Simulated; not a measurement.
# C4H7FSe at 4 levels of theory: results, times and hardware

C4H7FSe (SMILES FC1CC[Se]C1) has 13 atoms, and is taken here as neutral and with spin multiplicity 1. A run at the CCSD(T)/def2-SVP level (137 basis functions) needed 30 s, on 4 threads of an Arm Neoverse V1.

Neighbour distances: C–Se 1.99 Å, C–F 1.40 Å, C–C 1.53 Å, C–H 1.11 Å. Single points, computed with an electronic-structure code. Each run used 4 threads of an Arm Neoverse V1.

| Method | Basis | Energy (hartree) | Correlation energy (hartree) | HOMO–LUMO gap (eV) | Dipole (D) | Wall time | Notes |
| --- | --- | --- | --- | --- | --- | --- | --- |
| PBE0 | def2-SVPD (200 functions) | −2657.00762 | – | 5.96 | 2.27 | 6.0 s | also forces |
| MP2 | def2-TZVPP (301 functions) | −2656.12792 | −1.20174 | – | – | 7.8 s | 14 frozen orbitals |
| CCSD(T) | def2-SVP (137 functions) | −2655.38535 | −1.05416 | – | – | 30 s | 14 frozen orbitals |

No ratio to PBE0/def2-SVPD is drawn for MP2/def2-TZVPP or CCSD(T)/def2-SVP, since the runs differ in settings.

Another geometry was used too. Neighbour distances: C–Se 1.97 to 1.99 Å, C–F 1.38 Å, C–C 1.51 to 1.53 Å, C–H 1.09 to 1.10 Å. Single point, run with an electronic-structure code. Settings: def2-SVP (137 functions); no search from other starts. r²SCAN-D4 took 2.0 s on 4 threads of an Arm Neoverse V1. Result: energy −2657.40548 hartree.

The CCSD(T)/def2-SVP run was launched with `dft run input.yaml --threads 4 --pin off --max-ram 7830MiB --events-out events.jsonl --progress --plain --runs-dir runs`.

Times are wall-clock times, each measured once on a shared host, where other jobs can slow it. The program was a development build of December 2026, and later builds may differ in speed. Unless noted, its times include a search for a lower state from other starts. Results belong to these settings; their convergence is not shown here.
